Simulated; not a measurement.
# What PBE and CCSD cost for BSiH4O2F

BSiH4O2F has 9 atoms, and is taken here with a charge of −1 and with spin multiplicity 2. A run at the CCSD/6-31G* level (87 basis functions) finished in 38 s, on 1 thread of an AMD EPYC 9R45 (Zen 5).

Neighbour distances include: Si–O 1.81 Å, B–F 1.38 Å, B–O 1.31 to 1.39 Å, Si–H 1.53 to 1.60 Å. Single points, computed with an electronic-structure code. Settings: def2-SVP (94 functions); unrestricted. Hardware for each run: 1 thread of an Arm Neoverse V1.

| Method | Energy (hartree) | Correlation energy (hartree) | Wall time | Notes |
| --- | --- | --- | --- | --- |
| PBE | −566.43660 | – | 3.9 s |  |
| r²SCAN | −566.72949 | – | 9.0 s |  |
| HF | −564.94347 | – | 1.5 s |  |
| B3LYP | −566.91291 | – | 5.1 s |  |
| ωB97M-V | −566.77535 | – | 26 s |  |
| MP2 | −565.68293 | −0.73946 | 1.9 s | 9 frozen orbitals |

No ratio to PBE is drawn for the higher levels, because of searches for a lower state.

Another geometry was used too. Neighbour distances include: Si–O 1.65 Å, B–F 1.33 Å, B–O 1.35 to 1.36 Å, Si–H 1.48 Å. Single point with forces, run with an electronic-structure code. Settings: 6-31G* (87 functions); unrestricted; density fitting. CCSD (9 frozen orbitals) took 38 s on 1 thread of an AMD EPYC 9R45 (Zen 5). Result: energy −565.90068 hartree, correlation energy −0.71547 hartree.

The CCSD/6-31G* run was launched with `dft run input.yaml --threads 1 --pin off --max-ram 2610MiB --events-out events.jsonl --progress --plain --runs-dir runs`.

Times are wall-clock times, each measured once on a shared host, where other jobs can slow it. The times of the program are those of a development build of December 2026. Unless noted, its times include a search for a lower state from other starts. The results hold for the settings shown, and need not be converged.
